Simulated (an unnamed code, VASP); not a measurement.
How long does HSE06 take for AgSi24?

The system is a supercell of composition AgSi24. A run at the HSE06 level (25 atoms, 1×1×1 shifted k mesh) needed 14 s in the unnamed code, on one NVIDIA H100 GPU and 4 threads of an AMD EPYC 7R13 (Zen 3).

Cell: 25 atoms, edges of 7.683, 7.683 and 11.525 Å, angles of 60°, 19.24 Å³ per atom. Single point with forces, populations and analysis of states, computed with the unnamed code. Settings: plane waves to 420 eV with PAW; a 1×1×1 shifted k mesh; spin-polarised; symmetry off. HSE06 took 14 s on one NVIDIA H100 GPU and 4 threads of an AMD EPYC 7R13 (Zen 3). Result: largest force 0.105 eV/Å.

At one k point in this cell, the results of HSE06 may be off.

Cell: 25 atoms, edges of 7.683, 7.683 and 11.525 Å, angles of 60°, 19.24 Å³ per atom. Its atoms' positions may differ from those above. Single point with forces, stress and populations, computed with VASP 6.6.1. Settings: plane waves to 400 eV with PAW (Ag, Si); a 1×1×1 shifted k mesh; spin-polarised; symmetry off; PBEsol. Result: pressure 3.3 GPa, largest force 0.029 eV/Å.

The HSE06 run was launched with:
    dft run in.yaml --threads 4 --pin off --max-ram 61750MiB --runs-dir r --events-out ev --progress --plain --backend cuda --devices 0, --max-vram 37GiB

Times are wall-clock times, each measured once on a shared host, where other jobs can slow it. Other jobs may have used the GPU too. The times of the unnamed code are those of a development build of December 2026. With spin, its times can include a search for a lower state. The 1×1×1 mesh is coarse, and a denser one would cost more. The results hold for the settings shown, and need not be converged.
